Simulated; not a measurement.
# The cost of calculations on Zn16Ga2Sn14P32

The system is a supercell of composition Zn16Ga2Sn14P32. A run at the r²SCAN level (64 atoms, 1×1×1 shifted k mesh) took 8.7 s, on one NVIDIA GB200 GPU and 8 threads of an Arm Neoverse V2. Every run below took under ten seconds.

Cell: 64 atoms, edges of 11.244, 11.244 and 11.281 Å, angles of 90°, 22.28 Å³ per atom. Single point with forces, populations and analysis of states, computed with an electronic-structure code. Settings: plane waves to 500 eV with PAW; a 1×1×1 shifted k mesh; spin-polarised; symmetry off. r²SCAN took 8.7 s on one NVIDIA GB200 GPU and 8 threads of an Arm Neoverse V2. Result: gap 0.07 eV, largest force 0.141 eV/Å.

Starting cell: 64 atoms, edges of 11.244, 11.244 and 11.281 Å, angles of 90°, 22.28 Å³ per atom. Its atoms' positions may differ from those above. Relaxation of the atoms, run with an electronic-structure code. Further output: populations. Settings: plane waves to 420 eV with PAW; a 1×1×1 shifted k mesh; no spin polarisation; symmetry off. PBEsol took 8.2 s on one NVIDIA GB300 GPU and 8 threads of an Arm Neoverse V2. Result: gap 0.04 eV.

The r²SCAN run was launched with `dft run in.yaml --threads 8 --pin off --max-ram 118750MiB --runs-dir r --events-out ev --progress --plain --backend cuda --devices 0, --max-vram 170GiB`.

Times are wall-clock times, each measured once on a shared host, where other jobs can slow it. Other jobs may have used the GPU too. The program was a development build of December 2026, and later builds may differ in speed. With spin, its times can include a search for a lower state. Gaps lie between the cell's highest filled and lowest empty level on the k mesh. Some runs may not have reached the lowest state. Results belong to these settings; their convergence is not shown here.
